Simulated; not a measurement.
# What PBE and PBE0 cost for Ga7As7H20

Ga7As7H20 has 34 atoms, and is taken here with a charge of −1 and with spin multiplicity 2. A run at the PBE0-D4/def2-TZVP level (792 basis functions) took 44 s, on one NVIDIA H100 GPU and 4 threads of an AMD EPYC 7R13 (Zen 3). Every run below took under a minute.

Neighbour distances: Ga–As 2.45 to 2.56 Å, As–H 1.53 Å, Ga–H 1.57 to 1.58 Å. Single points, run with an electronic-structure code. Settings: def2-TZVP (792 functions); unrestricted; no search from other starts; density fitting. Each run used one NVIDIA H100 GPU and 4 threads of an AMD EPYC 7R13 (Zen 3).
- PBE-D4 (started from an earlier run): 26 s; energy −29133.12835 hartree
- PBE0-D4: 44 s; energy −29133.87984 hartree

No cost ratio is given, since the runs differ in settings. The highest filled level lies above zero in at least one run, where the extra charge is then held only by the finite basis.

The PBE0-D4 run was launched with `dft run in.yaml --threads 4 --pin off --events-out ev --progress --plain --max-ram 63488MiB --backend cuda --devices 0, --max-vram 37GiB`.

Times are wall-clock times, each measured once on a shared host, where other jobs can slow it. Other jobs may have used the GPU too. The program was a development build of December 2026, and later builds may differ in speed. Results belong to these settings; their convergence is not shown here.
